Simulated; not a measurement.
# What PBE and HSE06 cost for Cd16Si16P31F

The system is a supercell of composition Cd16Si16P31F. A run at the HSE06 level (64 atoms, 1×1×1 shifted k mesh) finished in 21 s, on one NVIDIA GB200 GPU and 8 threads of an Arm Neoverse V2. Every run below took under five minutes.

Cell: 64 atoms, edges of 11.289, 11.289 and 10.501 Å, angles of 90°, 20.91 Å³ per atom. Single points with forces, populations and analysis of states, run with an electronic-structure code. Settings: a 1×1×1 shifted k mesh; no spin polarisation; symmetry off.

| Method | Basis | Gap (eV) | Largest force (eV/Å) | Wall time | Hardware |
| --- | --- | --- | --- | --- | --- |
| LDA | PAW, 420 eV | 1.56 | 0.254 | 9.7 s | 1 × NVIDIA H100 + 2 threads, AMD EPYC 7R13 (Zen 3) |
| PBE | PAW, 420 eV | 1.63 | 0.149 | 7.9 s | 1 × NVIDIA H100 + 2 threads, AMD EPYC 7R13 (Zen 3) |
| r²SCAN | PAW, 500 eV | 1.84 | 0.330 | 4.2 s | 1 × NVIDIA GB200 + 8 threads, Arm Neoverse V2 |
| HSE06 | PAW, 420 eV | 2.28 | 0.477 | 21 s | 1 × NVIDIA GB200 + 8 threads, Arm Neoverse V2 |
| PBE0 | PAW, 420 eV | 2.97 | 0.476 | 68 s | 1 × NVIDIA H100 + 2 threads, AMD EPYC 7R13 (Zen 3) |

No ratio to PBE is drawn for r²SCAN, HSE06 or PBE0, because of different hardware or settings or a GPU on a shared host. From PBE to HSE06 the gap goes from 1.63 to 2.28 eV.

The HSE06 run was launched with `dft run in.yaml --threads 8 --pin off --max-ram 118750MiB --runs-dir r --events-out ev --progress --plain --backend cuda --devices 0, --max-vram 170GiB`.

Each time is the wall time of a single run on a shared host, where other jobs can slow it. Other jobs may have used the GPU too. The times of the program are those of a development build of December 2026. Gaps lie between the cell's highest filled and lowest empty level on the k mesh. The results hold for the settings shown, and need not be converged.
